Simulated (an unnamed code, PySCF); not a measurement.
# What r²SCAN cost for C4H6N2S

C4H6N2S (SMILES CCc1cnsn1) has 13 atoms, and is taken here as neutral and with spin multiplicity 1.

Neighbour distances: N–S 1.62 Å, C–N 1.31 to 1.32 Å, C–C 1.42 to 1.53 Å, C–H 1.07 to 1.09 Å. Single points, computed with the unnamed code. Each run used 4 threads of an Arm Neoverse V1.
- r²SCAN-D4 (def2-SVP, 132 functions; no search from other starts): 1.7 s; energy −663.21677 hartree
- HF (STO-3G, 45 functions): 0.18 s; energy −653.74911 hartree

No ratio is drawn from the two times, since the runs differ in settings.

Neighbour distances: N–S 1.62 Å, C–N 1.31 to 1.32 Å, C–C 1.42 to 1.53 Å, C–H 1.07 to 1.09 Å. TDDFT calculation with polarisability, run with PySCF 2.14.0 (with in-house routines). Settings: def2-SVPD (195 functions); density fitting; PBE0 (6 singlets and 2 triplets). Result: lowest singlet excitation 5.05 eV, HOMO–LUMO gap 6.24 eV.

The r²SCAN-D4/def2-SVP run was launched with `dft run input.yaml --threads 4 --pin off --max-ram 7830MiB --events-out events.jsonl --progress --plain --runs-dir runs`.

Times are wall-clock times, each measured once on a shared host, where other jobs can slow it. The times of the unnamed code are those of a development build of December 2026. Unless noted, its times include a search for a lower state from other starts. Results belong to these settings; their convergence is not shown here.
